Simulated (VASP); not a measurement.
# Timings for VSb: LDA and r²SCAN

The system is a crystal of composition VSb. A run at the r²SCAN level (4 atoms, 5×5×3 k mesh) finished in 6.3 min in VASP, with 1 MPI rank on an Intel Xeon Platinum 8488C (Sapphire Rapids). Every run below took under ten minutes.

Cell: 4 atoms, space group Fm-3m, edges of 4.008, 4.008 and 5.668 Å, angles of 90°, 22.76 Å³ per atom. Single points with populations, run with VASP 6.6.1. Settings: a 5×5×3 k mesh; spin-polarised. Each run used 1 MPI rank on an Intel Xeon Platinum 8488C (Sapphire Rapids).

| Method | Basis | Gap (eV) | Pressure (GPa) | Net moment (μB) | Wall time | Notes |
| --- | --- | --- | --- | --- | --- | --- |
| LDA | PAW (Sb, V_sv), 500 eV | none | −11.3 | 3.84 | 56 s | also fields on a grid |
| r²SCAN | PAW (Sb, V_sv), 550 eV | none | −3.6 | 4.26 | 6.3 min |  |

No ratio is drawn from the two times, since the runs differ in settings. The time of r²SCAN includes a first step with PBE, which took 61 s.

Each step of the r²SCAN run was launched with `mpirun -np 1 vasp_std > vasp.out`.

Each time is the wall time of a single run on a host shared with other jobs, which makes it rough. The results hold for the settings shown, and need not be converged.
